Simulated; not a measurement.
# SnSiH2F at 2 levels of theory: results, times and hardware

SnSiH2F (SMILES [F][SnH]=[SiH]) has 5 atoms, and is taken here as neutral and with spin multiplicity 2. A run at the r²SCAN-D4/def2-SVP level (68 basis functions) finished in 4.2 s, on 1 thread of an AMD EPYC 7R43 (Zen 3). Every run below took under ten seconds.

Neighbour distances: Sn–Si 2.59 Å, Sn–F 2.07 Å, Sn–H 2.04 Å, Si–H 1.54 Å. Single points, computed with an electronic-structure code. Settings: unrestricted. Each run used 1 thread of an AMD EPYC 7R43 (Zen 3).

| Method | Basis | Energy (hartree) | Wall time | Notes |
| --- | --- | --- | --- | --- |
| r²SCAN-D4 | def2-SVP (68 functions) | −604.59931 | 4.2 s | no search from other starts; core potential |
| HF | STO-3G (43 functions) | −6347.93227 | 4.8 s |  |

No ratio is drawn from the two times, since the runs differ in settings.

The r²SCAN-D4/def2-SVP run was launched with `dft run input.yaml --threads 1 --pin off --max-ram 2610MiB --events-out events.jsonl --progress --plain --runs-dir runs`.

Each time is the wall time of a single run on a shared host, where other jobs can slow it. The program was a development build of December 2026, and later builds may differ in speed. Unless noted, its times include a search for a lower state from other starts. The results hold for the settings shown, and need not be converged.
